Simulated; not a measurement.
How long does CCSD(T) take for CH4AlClF2Si?

CH4AlClF2Si (SMILES F[CH]([SiH3])[Al]([F])[Cl]) has 10 atoms, and is taken here as neutral and with spin multiplicity 1. A run at the CCSD(T)/def2-TZVPP level (275 basis functions) needed 3.7 min, on 4 threads of an Arm Neoverse V2. Every run below took under five minutes.

Neighbour distances include: Al–Cl 2.07 Å, Al–F 1.64 Å, Si–C 1.89 Å, Al–C 1.96 Å. Single points, run with an electronic-structure code. Hardware for each run: 4 threads of an Arm Neoverse V2.

Method        Basis                       Energy (hartree)  Correlation energy (hartree)  HOMO–LUMO gap (eV)  Dipole (D)  Wall time  Notes
BLYP-D4       def2-TZVPP (275 functions)  −1232.57204       –                             5.16                –           2.4 s
revPBE-D4     def2-TZVPP (275 functions)  −1232.32866       –                             5.22                –           2.2 s
B97M-V        def2-TZVPP (275 functions)  −1232.26772       –                             5.72                –           9.0 s
r²SCAN-D4     def2-TZVPP (275 functions)  −1232.40535       –                             5.76                1.46        5.5 s      also forces
CAM-B3LYP-D4  def2-TZVPP (275 functions)  −1232.56090       –                             9.67                –           4.2 s
HSE06-D4      def2-TZVPP (275 functions)  −1231.93812       –                             6.58                –           4.0 s
PBE0-D4       def2-TZVPP (275 functions)  −1231.96924       –                             7.36                –           3.6 s
PBE-QIDH      def2-TZVPP (275 functions)  −1231.67870       –                             –                   –           6.0 s      18 frozen orbitals
MP2           def2-QZVPP (501 functions)  −1230.88525       −1.14458                      –                   –           20 s       18 frozen orbitals
RPA@PBE       def2-TZVPP (275 functions)  −1231.31937       −1.69870                      –                   –           5.5 s      18 frozen orbitals
CCSD(T)       def2-TZVPP (275 functions)  −1230.83607       −1.13545                      –                   –           3.7 min    18 frozen orbitals

With matching settings and hardware, PBE-QIDH/def2-TZVPP took about 2.5 times as long as BLYP-D4/def2-TZVPP, RPA@PBE/def2-TZVPP about 2.3 times and CCSD(T)/def2-TZVPP about 95 times. No ratio to BLYP-D4/def2-TZVPP is drawn for r²SCAN-D4/def2-TZVPP or MP2/def2-QZVPP, since the runs differ in settings.

The CCSD(T)/def2-TZVPP run was launched with:
    dft run in.yaml --threads 4 --pin off --events-out ev --progress --plain --max-ram 10444MiB

Times are wall-clock times, each measured once on a host shared with other jobs, which makes it rough. The program was a development build of December 2026, and later builds may differ in speed. Unless noted, its times include a search for a lower state from other starts. Results belong to these settings; their convergence is not shown here.
